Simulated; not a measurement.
# How long does r²SCAN take for Sb2O3?

The system is a crystal of composition Sb2O3. A run at the r²SCAN level (5 atoms, 6×6×6 k mesh) finished in 17 s, on 1 thread of an Intel Xeon at 2.7 GHz.

Starting cell: 5 atoms, space group R-3m, edges of 8.276 Å, angles of 24.3°, 16.88 Å³ per atom. Relaxation of cell and atoms, computed with an electronic-structure code. Settings: plane waves to 420 eV with PAW; a 4×4×4 k mesh; no spin polarisation. PBE took 15 s on 1 thread of an Intel Xeon at 2.7 GHz. Result: relaxed volume 17.22 Å³/atom, no gap.

Another cell: 5 atoms, space group R-3m, edges of 5.749 Å, angles of 61.7°, 27.88 Å³ per atom. Single point with forces and stress, run with an electronic-structure code. Settings: plane waves to 500 eV with PAW; a 6×6×6 k mesh; no spin polarisation. r²SCAN took 17 s on 1 thread of an Intel Xeon at 2.7 GHz. Result: gap 2.79 eV, pressure −2.8 GPa, largest force 0.636 eV/Å.

The forces show that the atoms are well away from equilibrium.

The r²SCAN run was launched with `dft run input.yaml --threads 1 --pin off --max-ram 2560MiB --backend cpu --events-out ev --progress --plain --runs-dir out`.

Times are wall-clock times, each measured once on a host shared with other jobs, which makes it rough. The times of the program are those of a development build of December 2026. Gaps are read on the k mesh, which can miss the band edges. The 4×4×4 mesh is coarse, and a denser one would cost more. Results belong to these settings; their convergence is not shown here.
